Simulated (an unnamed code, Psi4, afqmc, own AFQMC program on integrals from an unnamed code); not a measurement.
What PBE cost for HO

HO (SMILES [OH-]) has 2 atoms, and is taken here with a charge of −1 and with spin multiplicity 1.

Neighbour distances: O–H 0.96 Å. Single points, run with the unnamed code.

Method    Basis                       Energy (hartree)  Correlation energy (hartree)  HOMO–LUMO gap (eV)  Wall time  Hardware                   Notes
PBE       aug-cc-pVTZ (69 functions)  −75.75421         –                             1.49                2.5 s      1 thread, Arm Neoverse V1
revPBE    aug-cc-pVTZ (69 functions)  −75.81133         –                             1.36                2.7 s      1 thread, Arm Neoverse V1
r²SCAN    aug-cc-pVTZ (69 functions)  −75.78947         –                             2.09                2.3 s      1 thread, Arm Neoverse V1
HF        aug-cc-pVTZ (69 functions)  −75.41219         –                             7.82                0.68 s     1 thread, Arm Neoverse V1
B3LYP     aug-cc-pVTZ (69 functions)  −75.83627         –                             2.85                1.2 s      1 thread, Arm Neoverse V1
HSE06     aug-cc-pVTZ (69 functions)  −75.74087         –                             2.58                2.2 s      1 thread, Arm Neoverse V1
PBE0      aug-cc-pVTZ (69 functions)  −75.74449         –                             3.21                1.1 s      1 thread, Arm Neoverse V1
PBE-QIDH  aug-cc-pVTZ (69 functions)  −75.73682         –                             –                   1.6 s      1 thread, Arm Neoverse V1  1 frozen orbital
MP2       aug-cc-pVTZ (69 functions)  −75.70227         −0.29008                      –                   0.58 s     1 thread, Arm Neoverse V1  1 frozen orbital
RPA@PBE   aug-cc-pVTZ (69 functions)  −75.83091         −0.43247                      –                   5.1 s      1 thread, Arm Neoverse V1  1 frozen orbital
CCSD(T)   aug-cc-pVTZ (69 functions)  −75.70941         −0.29721                      –                   2.0 s      1 thread, Arm Neoverse V1  1 frozen orbital
CCSDT     cc-pVDZ (19 functions)      −75.53519         −0.20434                      –                   0.36 s     1 thread, Arm Neoverse V2  1 frozen orbital
CCSDT(Q)  cc-pVDZ (19 functions)      −75.53574         −0.20489                      –                   0.48 s     1 thread, Arm Neoverse V2  1 frozen orbital
CCSDTQ    cc-pVDZ (19 functions)      −75.53571         −0.20486                      –                   4.2 s      1 thread, Arm Neoverse V2  1 frozen orbital
full CI   def2-SVP (19 functions)     −75.47282         –                             –                   7.5 s      1 thread, Arm Neoverse V1  1 frozen orbital

On like hardware and at like settings, PBE0/aug-cc-pVTZ took about 0.50 times as long as r²SCAN/aug-cc-pVTZ, and PBE-QIDH/aug-cc-pVTZ about 0.70 times. A ratio under one can come from fewer iterations or a quieter host. No ratio to r²SCAN/aug-cc-pVTZ is drawn for some of the others, because of different hardware or settings, searches for a lower state or a very short run. The highest filled level lies above zero in at least one run, where the extra charge is then held only by the finite basis. MP2/aug-cc-pVTZ gives 98 % of the correlation energy of CCSD(T)/aug-cc-pVTZ.

Neighbour distances at the start: O–H 0.96 Å. Geometry optimisations, computed with the unnamed code.

Method     Basis                       Energy (hartree)  Correlation energy (hartree)  Wall time  Hardware                                                Notes
PBE-D4     def2-TZVPPD (57 functions)  −75.75829         –                             0.51 s     1 thread, AMD EPYC 9R45 (Zen 5)
r²SCAN-D4  def2-TZVPPD (57 functions)  −75.79262         –                             0.72 s     1 thread, AMD EPYC 9R45 (Zen 5)
B3LYP-D4   def2-TZVPPD (57 functions)  −75.83992         –                             0.47 s     1 thread, AMD EPYC 9R45 (Zen 5)
B2PLYP     def2-TZVPPD (57 functions)  −75.78806         –                             1.2 s      1 thread, AMD EPYC 9R45 (Zen 5)                         1 frozen orbital
MP2        def2-TZVPPD (57 functions)  −75.69935         −0.28417                      0.47 s     1 thread, AMD EPYC 9R45 (Zen 5)                         1 frozen orbital
CCSD(T)    aug-cc-pV(T+d)Z             −75.70942         −0.29741                      5.6 s      2 threads, Intel Xeon Platinum 8488C (Sapphire Rapids)  1 frozen orbital

No ratio to PBE-D4/def2-TZVPPD is drawn for the higher levels, because of different hardware or settings or possibly different numbers of steps.

Neighbour distances: O–H 0.96 Å. Single points, computed with Psi4 1.11. Settings: aug-cc-pVTZ (69 functions).

Method   Energy (hartree)  Correlation energy (hartree)  HOMO–LUMO gap (eV)  Hardware                                       Notes
BLYP     −75.82717         –                             1.42                1 thread, Intel Xeon 6975P-C (Granite Rapids)  also forces
r²SCAN   −75.78947         –                             2.09                1 thread, Intel Xeon 6975P-C (Granite Rapids)  also forces
HF       −75.41219         –                             7.82                1 thread, Intel Xeon 6975P-C (Granite Rapids)  also forces
ωB97X    −75.80830         –                             6.83                1 thread, Intel Xeon 6975P-C (Granite Rapids)  also forces
B2PLYP   −75.78640         –                             –                   1 thread, Intel Xeon 6975P-C (Granite Rapids)  1 frozen orbital; density fitting for correlation
MP2      −75.70227         −0.29008                      –                   1 thread, Intel Xeon 6975P-C (Granite Rapids)  1 frozen orbital
MP3      −75.69177         −0.27957                      –                   1 thread, Intel Xeon Platinum 8175M (Skylake)  1 frozen orbital
CCSD(T)  −75.70941         −0.29721                      –                   1 thread, Intel Xeon 6975P-C (Granite Rapids)  1 frozen orbital

The highest filled level lies above zero in at least one run, where the extra charge is then held only by the finite basis. MP2 gives 98 % of the correlation energy of CCSD(T).

Another geometry was used too. Neighbour distances: O–H 1.01 Å. Single point, run with afqmc (an in-house AFQMC program). Settings: aug-cc-pVDZ (32 functions); 8 correlated electrons; integrals made beforehand. AFQMC/HF (phaseless, with the HF trial state; statistical error 2.46 millihartree) result: energy −75.64822 hartree.

The AFQMC/HF/aug-cc-pVDZ run was launched with:
    afqmc ham --method phaseless --trial hf --walkers 220 --populations 1 --least-time 40 --time-step 0.005 --steps-per-block 20 --equilibration-blocks 112 --max-blocks 600 --target-error 0.00102 --factor-cut 1e-05 --seed 1446 --taylor-order 6

Each time is the wall time of a single run on a host shared with other jobs, which makes it rough. The unnamed code was a development build of December 2026, and later builds may differ in speed. Unless noted, its times include a search for a lower state from other starts. Results belong to these settings; their convergence is not shown here.
